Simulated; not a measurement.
How long does B3LYP take for C3H8AlN?

C3H8AlN (SMILES C[N]1C[CH2][AlH]1) has 13 atoms, and is taken here as neutral and with spin multiplicity 1. A geometry optimisation at the B3LYP/STO-3G level (37 basis functions) needed 56 s, on 1 thread of an Arm Neoverse N1. Every run below took under a minute.

Neighbour distances at the start include: Al–N 1.92 Å, Al–C 1.92 Å, C–N 1.44 to 1.49 Å, C–C 1.59 Å. Geometry optimisations, computed with an electronic-structure code.

Method   Basis                     Energy (hartree)  Dipole (D)  Wall time  Hardware
PBE-D4   def2-SVP (114 functions)  −415.74018        0.39        15 s       4 threads, Arm Neoverse V2
B3LYP    STO-3G (37 functions)     −411.28406        1.03        56 s       1 thread, Arm Neoverse N1
PBE0-D4  STO-3G (37 functions)     −410.98732        1.03        18 s       1 thread, Intel Xeon 6975P-C (Granite Rapids)

No ratio to PBE-D4/def2-SVP is drawn for B3LYP/STO-3G or PBE0-D4/STO-3G, since the runs differ in hardware and settings.

The B3LYP/STO-3G run was launched with:
    dft run input.yaml --threads 1 --pin off --max-ram 2048MiB --backend cpu --events-out ev --progress --plain --runs-dir out

Each time is the wall time of a single run on a host shared with other jobs, which makes it rough. The times of the program are those of a development build of December 2026. Unless noted, its times include a search for a lower state from other starts. Results belong to these settings; their convergence is not shown here.
